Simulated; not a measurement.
BSiHO at 12 levels of theory: results, times and hardware

BSiHO has 4 atoms, and is taken here as neutral and with spin multiplicity 1. A run at the CCSDT(Q)/cc-pVDZ level (51 basis functions) needed 2.8 min, on 1 thread of an Arm Neoverse V2.

Neighbour distances: Si–O 1.90 Å, B–Si 2.09 Å, B–O 1.28 Å, B–H 1.18 Å. Single points, computed with an electronic-structure code. Each one ran with 1 thread of an Arm Neoverse V2.

Method               Basis                   Energy (hartree)  Correlation energy (hartree)  Dipole (D)  Wall time  Notes
PBE                  cc-pVDZ (51 functions)  −389.86938        –                             –           3.8 s      unrestricted
r²SCAN               cc-pVDZ (51 functions)  −390.05003        –                             0.84        11 s       unrestricted; also forces
HF                   cc-pVDZ (51 functions)  −389.03005        –                             –           1.3 s      unrestricted
B3LYP                cc-pVDZ (51 functions)  −390.15732        –                             –           2.2 s      unrestricted
BHLYP                cc-pVDZ (51 functions)  −390.08324        –                             –           2.6 s      unrestricted
CAM-B3LYP            cc-pVDZ (51 functions)  −390.09348        –                             –           2.9 s      unrestricted
B2PLYP               cc-pVDZ (51 functions)  −389.91920        –                             –           8.5 s      7 frozen orbitals; unrestricted
MP2                  cc-pVDZ (51 functions)  −389.36451        −0.33445                      –           1.8 s      7 frozen orbitals; unrestricted; also forces
RPA@PBE              cc-pVDZ (51 functions)  −389.55969        −0.55817                      –           6.0 s      7 frozen orbitals; unrestricted
FIC-NEVPT4(SD)(6,5)  STO-3G (20 functions)   −384.50323        –                             –           0.45 s     frozen core
CCSD(T)              cc-pVDZ (51 functions)  −389.40826        −0.37820                      –           11 s       7 frozen orbitals; unrestricted; also forces
CCSDT(Q)             cc-pVDZ (51 functions)  −389.41088        −0.38083                      –           2.8 min    7 frozen orbitals; unrestricted

No ratio to PBE/cc-pVDZ is drawn for the higher levels, because of different settings or searches for a lower state. ⟨S²⟩ of the unrestricted determinant reaches 0.36, against 0.00 for a pure spin state. CCSDT(Q)/cc-pVDZ lies 2.62 millihartree below CCSD(T)/cc-pVDZ. The T1 diagnostic reaches 0.082, so coupled cluster is less dependable here than usual.

The CCSDT(Q)/cc-pVDZ run was launched with:
    dft run in.yaml --threads 1 --pin off --events-out ev --progress --plain --max-ram 2393MiB

Each time is the wall time of a single run on a shared host, where other jobs can slow it. The program was a development build of December 2026, and later builds may differ in speed. Unless noted, its times include a search for a lower state from other starts. Results belong to these settings; their convergence is not shown here.
